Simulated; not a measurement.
# Timings for CH7NO2Si: BLYP, CCSD(T) and more

CH7NO2Si (SMILES CO[SiH](N)O) has 12 atoms, and is taken here as neutral and with spin multiplicity 1. A run at the CCSD(T)/def2-TZVPP level (264 basis functions) needed 4.1 min, on 4 threads of an Arm Neoverse V1. Every run below took under five minutes.

Neighbour distances include: Si–O 1.63 to 1.64 Å, Si–N 1.70 Å, C–O 1.41 Å, Si–H 1.49 Å. Single points, run with an electronic-structure code. Each one ran with 4 threads of an Arm Neoverse V1.

| Method | Basis | Energy (hartree) | Correlation energy (hartree) | HOMO–LUMO gap (eV) | Dipole (D) | Wall time | Notes |
| --- | --- | --- | --- | --- | --- | --- | --- |
| BLYP-D4 | def2-TZVPP (264 functions) | −537.20003 | – | 6.28 | – | 2.2 s |  |
| revPBE-D4 | def2-TZVPP (264 functions) | −537.13002 | – | 6.46 | – | 2.2 s |  |
| B97M-V | def2-TZVPP (264 functions) | −537.12606 | – | 7.12 | – | 10 s |  |
| r²SCAN-D4 | def2-TZVPP (264 functions) | −537.10256 | – | 7.51 | 0.97 | 5.5 s | also forces |
| HSE06-D4 | def2-TZVPP (264 functions) | −536.84448 | – | 8.05 | – | 3.2 s |  |
| PBE0-D4 | def2-TZVPP (264 functions) | −536.86367 | – | 8.82 | – | 3.0 s |  |
| r²SCAN0-D4 | def2-TZVPP (264 functions) | −537.06737 | – | 9.53 | – | 5.5 s |  |
| B2PLYP | def2-TZVPP (264 functions) | −536.96047 | – | – | – | 6.0 s | 9 frozen orbitals |
| MP2 | def2-QZVPP (508 functions) | −536.39239 | −1.06262 | – | – | 39 s | 9 frozen orbitals |
| RPA@PBE | def2-TZVPP (264 functions) | −536.82622 | −1.57841 | – | – | 7.0 s | 9 frozen orbitals |
| CCSD(T) | def2-TZVPP (264 functions) | −536.36466 | −1.05704 | – | – | 4.1 min | 9 frozen orbitals |

At the same numerical settings on the same kind of machine, B2PLYP/def2-TZVPP took about 2.8 times as long as BLYP-D4/def2-TZVPP, RPA@PBE/def2-TZVPP about 3.2 times and CCSD(T)/def2-TZVPP about 110 times. No ratio to BLYP-D4/def2-TZVPP is drawn for r²SCAN-D4/def2-TZVPP or MP2/def2-QZVPP, since the runs differ in settings.

The CCSD(T)/def2-TZVPP run was launched with `dft run in.yaml --threads 4 --pin off --events-out ev --progress --plain --max-ram 10444MiB`.

Times are wall-clock times, each measured once on a host shared with other jobs, which makes it rough. The times of the program are those of a development build of December 2026. Unless noted, its times include a search for a lower state from other starts. Results belong to these settings; their convergence is not shown here.
